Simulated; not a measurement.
# What HF and r²SCAN cost for C3H7BGeN2

C3H7BGeN2 (SMILES Bc1c[c]([GeH3])[nH]n1) has 14 atoms, and is taken here as neutral and with spin multiplicity 1. A run at the r²SCAN-D4/def2-SVP level (151 basis functions) finished in 3.9 s, on 2 threads of an Arm Neoverse V1. Every run below took under ten seconds.

Neighbour distances include: Ge–C 1.93 Å, N–N 1.31 Å, C–N 1.34 to 1.36 Å, C–C 1.38 to 1.42 Å. Single points, computed with an electronic-structure code. Hardware for each run: 2 threads of an Arm Neoverse V1.
- r²SCAN-D4 (def2-SVP, 151 functions; no search from other starts): 3.9 s; energy −2329.24048 hartree, HOMO–LUMO gap 4.36 eV
- HF (STO-3G, 55 functions): 0.42 s; energy −2299.88477 hartree

No ratio is drawn from the two times, since the runs differ in settings.

The r²SCAN-D4/def2-SVP run was launched with `dft run input.yaml --threads 2 --pin off --max-ram 5220MiB --events-out events.jsonl --progress --plain --runs-dir runs`.

Each time is the wall time of a single run on a shared host, where other jobs can slow it. The times of the program are those of a development build of December 2026. Unless noted, its times include a search for a lower state from other starts. Results belong to these settings; their convergence is not shown here.
